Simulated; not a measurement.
# CCr at 9 levels of theory: results, times and hardware

CCr has 2 atoms, and is taken here with a charge of +1 and with spin multiplicity 4, which need not be its ground state. A run at the RPA@PBE/def2-TZVPP level (95 basis functions) took 9.5 s, on one NVIDIA H100 GPU and 2 threads of an AMD EPYC 7R13 (Zen 3).

Neighbour distances: Cr–C 1.69 Å. Single points, run with an electronic-structure code. Settings: def2-TZVPP (95 functions); unrestricted.

| Method | Energy (hartree) | Correlation energy (hartree) | Wall time | Hardware | Notes |
| --- | --- | --- | --- | --- | --- |
| PBE | −1081.84147 | – | 13 s | 1 × NVIDIA H100 + 2 threads, AMD EPYC 7R13 (Zen 3) |  |
| revPBE | −1082.02068 | – | 5.5 s | 1 × NVIDIA H100 + 2 threads, AMD EPYC 7R13 (Zen 3) |  |
| r²SCAN | −1082.06726 | – | 34 s | 1 × NVIDIA H100 + 2 threads, AMD EPYC 7R13 (Zen 3) |  |
| HF | −1080.77742 | – | 14 s | 1 thread, AMD EPYC 7R13 (Zen 3) |  |
| B3LYP | −1082.12538 | – | 24 s | 1 × NVIDIA H100 + 2 threads, AMD EPYC 7R13 (Zen 3) |  |
| PBE0 | −1081.84315 | – | 25 s | 1 × NVIDIA H100 + 2 threads, AMD EPYC 7R13 (Zen 3) |  |
| ωB97M-V | −1082.01693 | – | 35 s | 1 × NVIDIA H100 + 2 threads, AMD EPYC 7R13 (Zen 3) |  |
| B2PLYP | −1081.79299 | – | 20 s | 1 × NVIDIA H100 + 2 threads, AMD EPYC 7R13 (Zen 3) | 10 frozen orbitals |
| RPA@PBE | −1081.17110 | −0.54713 | 9.5 s | 1 × NVIDIA H100 + 2 threads, AMD EPYC 7R13 (Zen 3) | 10 frozen orbitals |

No ratio to PBE is drawn for the higher levels, because of searches for a lower state. ⟨S²⟩ of the unrestricted determinant reaches 5.44, against 3.75 for a pure spin state.

The RPA@PBE run was launched with `dft run in.yaml --threads 2 --pin off --events-out ev --progress --plain --max-ram 16896MiB --backend cuda --devices 0, --max-vram 18GiB`.

Times are wall-clock times, each measured once on a shared host, where other jobs can slow it. Other jobs may have used the GPU too. The program was a development build of December 2026, and later builds may differ in speed. Unless noted, its times include a search for a lower state from other starts. The results hold for the settings shown, and need not be converged.
